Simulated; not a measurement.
BH3O2F: results and run times by method

BH3O2F has 7 atoms, and is taken here as neutral and with spin multiplicity 2. A geometry optimisation at the CAM-B3LYP/def2-SVP level (71 basis functions) took 8.7 s, on 4 threads of an Arm Neoverse V1.

Neighbour distances at the start: B–F 1.33 Å, B–O 1.35 to 1.36 Å, O–H 0.96 Å. No bond of normal length joins BH2O2F and H, which come within 2.13 Å. Geometry optimisation, computed with an electronic-structure code. Settings: def2-SVP (71 functions); unrestricted. CAM-B3LYP took 8.7 s on 4 threads of an Arm Neoverse V1. Result: energy −276.72176 hartree, dipole 2.04 D.

Neighbour distances at the start: B–F 1.32 Å, B–O 1.34 to 1.35 Å, O–H 0.94 Å. No bond of normal length joins BH2O2F and H, which come within 2.14 Å. Geometry optimisation, computed with an electronic-structure code. Settings: def2-SVP (71 functions); unrestricted. HF took 13 s on 1 thread of an Arm Neoverse V2. Result: energy −275.48302 hartree, dipole 2.08 D.

The CAM-B3LYP run was launched with:
    dft run input.yaml --threads 4 --pin off --max-ram 5120MiB --backend cpu --events-out ev --progress --plain --runs-dir out

Each time is the wall time of a single run on a shared host, where other jobs can slow it. The program was a development build of December 2026, and later builds may differ in speed. Unless noted, its times include a search for a lower state from other starts. Results belong to these settings; their convergence is not shown here.
